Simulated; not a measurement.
# Li6N3 at 11 levels of theory: results, times and hardware

Li6N3 has 9 atoms, and is taken here with a charge of −1 and with spin multiplicity 1. A run at the CCSD(T)/def2-TZVPD level (213 basis functions) finished in 8.4 min, on 4 threads of an Arm Neoverse V2, building on an earlier run. Every run below took under ten minutes.

Neighbour distances: N–N 1.14 Å, Li–N 1.90 to 2.16 Å, Li–Li 2.52 to 2.91 Å. Single points, computed with an electronic-structure code. Settings: no search from other starts. Each run used 4 threads of an Arm Neoverse V2.

| Method | Basis | Energy (hartree) | Correlation energy (hartree) | HOMO–LUMO gap (eV) | Wall time | Notes |
| --- | --- | --- | --- | --- | --- | --- |
| LDA | def2-TZVPD (213 functions) | −207.44378 | – | 0.20 | 1.4 s | started from an earlier run |
| PBE-D4 | def2-TZVPD (213 functions) | −209.24780 | – | 0.22 | 2.5 s | started from an earlier run |
| B97M-V | def2-TZVPD (213 functions) | −209.66611 | – | 0.24 | 13 s | started from an earlier run |
| r²SCAN-D4 | def2-TZVPD (213 functions) | −209.43314 | – | 0.26 | 6.5 s | started from an earlier run; also forces |
| HF | STO-3G (45 functions) | −205.25729 | – | 4.39 | 0.15 s |  |
| BHLYP-D4 | def2-TZVPD (213 functions) | −209.41786 | – | 1.66 | 4.5 s | started from an earlier run |
| PBE0-D4 | def2-TZVPD (213 functions) | −209.24074 | – | 0.97 | 3.4 s | started from an earlier run |
| ωB97X-V | def2-TZVPD (213 functions) | −209.42734 | – | 3.03 | 15 s | started from an earlier run |
| PBE-QIDH | def2-TZVPD (213 functions) | −209.22412 | – | – | 6.0 s | 3 frozen orbitals; started from an earlier run |
| RPA@PBE | def2-TZVPD (213 functions) | −209.63238 | −1.55148 | – | 14 s | 3 frozen orbitals; started from an earlier run |
| CCSD(T) | def2-TZVPD (213 functions) | −209.13479 | −0.98588 | – | 8.4 min | 3 frozen orbitals; started from an earlier run |

No ratio to PBE-D4/def2-TZVPD is drawn for the higher levels, because of different settings or a start from an earlier run. The highest filled level lies above zero in at least one run, where the extra charge is then held only by the finite basis.

The CCSD(T)/def2-TZVPD run was launched with `dft run in.yaml --threads 4 --pin off --events-out ev --progress --plain --max-ram 3916MiB`.

Times are wall-clock times, each measured once on a host shared with other jobs, which makes it rough. The program was a development build of December 2026, and later builds may differ in speed. Results belong to these settings; their convergence is not shown here.
